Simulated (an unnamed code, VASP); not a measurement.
# Timings for Zn5BiO: PBE and r²SCAN

The system is a crystal of composition Zn5BiO. A run at the r²SCAN level (7 atoms, 6×6×6 k mesh) finished in 20 min in VASP, with 1 MPI rank on an AMD EPYC (Zen 5).

Starting cell: 7 atoms, space group P4, edges of 4.213, 4.213 and 6.581 Å, angles of 90°, 16.69 Å³ per atom. Relaxation of cell and atoms, run with the unnamed code. Settings: plane waves to 420 eV with PAW; a 4×4×3 k mesh; no spin polarisation; PBE. Result: relaxed volume 18.59 Å³/atom, no gap.

Another cell: 7 atoms, space group P4, edges of 5.154, 5.154 and 4.952 Å, angles of 90°, 18.79 Å³ per atom. Single point with forces and stress, computed with VASP 6.6.1. Settings: plane waves to 660 eV with PAW (Bi_d, O, Zn); a 6×6×6 k mesh; no spin polarisation. r²SCAN took 20 min with 1 MPI rank on an AMD EPYC (Zen 5). Result: no gap, pressure −2.8 GPa, largest force 0.300 eV/Å.

The time of r²SCAN includes a first step with PBE, which took 5.4 min.

Each step of the r²SCAN run was launched with `mpirun -np 1 vasp_std > vasp.out`.

Times are wall-clock times, each measured once on a host shared with other jobs, which makes it rough. Results belong to these settings; their convergence is not shown here.
